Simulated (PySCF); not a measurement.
# The cost of calculations on C5H10GaN

C5H10GaN (SMILES CC#[N+][GaH2-][CH]1CC1) has 17 atoms, and is taken here as neutral and with spin multiplicity 1. A TDDFT calculation at the PBE0/def2-SVPD level (238 basis functions) took 42 s in PySCF, on 1 thread of an Arm Neoverse V1. Every run below took under a minute.

Neighbour distances include: Ga–N 2.02 Å, Ga–C 2.00 Å, C–N 1.15 Å, C–C 1.42 to 1.51 Å. TDDFT calculation with polarisability, run with PySCF 2.14.0 (with in-house routines). Settings: def2-SVPD (238 functions); density fitting. PBE0 (6 singlets and 2 triplets) took 42 s on 1 thread of an Arm Neoverse V1. Result: lowest singlet excitation 5.08 eV, HOMO–LUMO gap 6.03 eV.

Neighbour distances include: Ga–N 2.02 Å, Ga–C 2.00 Å, C–N 1.15 Å, C–C 1.42 to 1.51 Å. NMR calculation, computed with PySCF 2.14.0 (with in-house routines). Settings: 6-31G (101 functions); density fitting. LDA took 15 s on 1 thread of an Intel Xeon Platinum 8488C (Sapphire Rapids). Result: mean C shielding 172.4 ppm, mean H shielding 30.53 ppm, HOMO–LUMO gap 3.82 eV.

Each time is the wall time of a single run on a shared host, where other jobs can slow it. The results hold for the settings shown, and need not be converged.
